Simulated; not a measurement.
Hf7GeO16 at 3 levels of theory: results, times and hardware

The system is a supercell of composition Hf7GeO16 with a charge of +1 per cell. A run at the HSE06 level (24 atoms, 1×1×1 shifted k mesh) finished in 97 s, on 8 threads of an Intel Xeon Platinum 8375C (Ice Lake), building on an earlier run. Every run below took under five minutes.

Cell: 24 atoms, edges of 7.471, 6.784 and 7.336 Å, angles of 63.8°, 65.7° and 61.7°, 11.83 Å³ per atom. Single points with forces, run with an electronic-structure code. Settings: a 1×1×1 shifted k mesh; spin-polarised; total moment held. Each one ran with 8 threads of an Intel Xeon Platinum 8375C (Ice Lake).

Method  Basis                         Gap (eV)  Largest force (eV/Å)  Net moment (μB)  Wall time  Notes
PBE     PAW (an earlier set), 550 eV  0.30      0.024                 1.00             9.6 s
r²SCAN  PAW (an earlier set), 500 eV  0.33      0.320                 1.00             14 s
HSE06   PAW (an earlier set), 420 eV  0.89      0.554                 1.00             97 s       started from an earlier run; also populations, field gradients and analysis of states

No ratio to PBE is drawn for r²SCAN or HSE06, since the runs differ in settings. At one k point in this cell, the results of HSE06 may be off.

The HSE06 run was launched with:
    dft run input.yaml --threads 8 --pin off --max-ram 18841MiB --backend cpu --events-out ev --progress --plain --runs-dir out

Each time is the wall time of a single run on a host shared with other jobs, which makes it rough. The times of the program are those of a development build of December 2026. With spin, its times can include a search for a lower state. Gaps lie between the cell's highest filled and lowest empty level on the k mesh. The 1×1×1 mesh is coarse, and a denser one would cost more. Results belong to these settings; their convergence is not shown here.
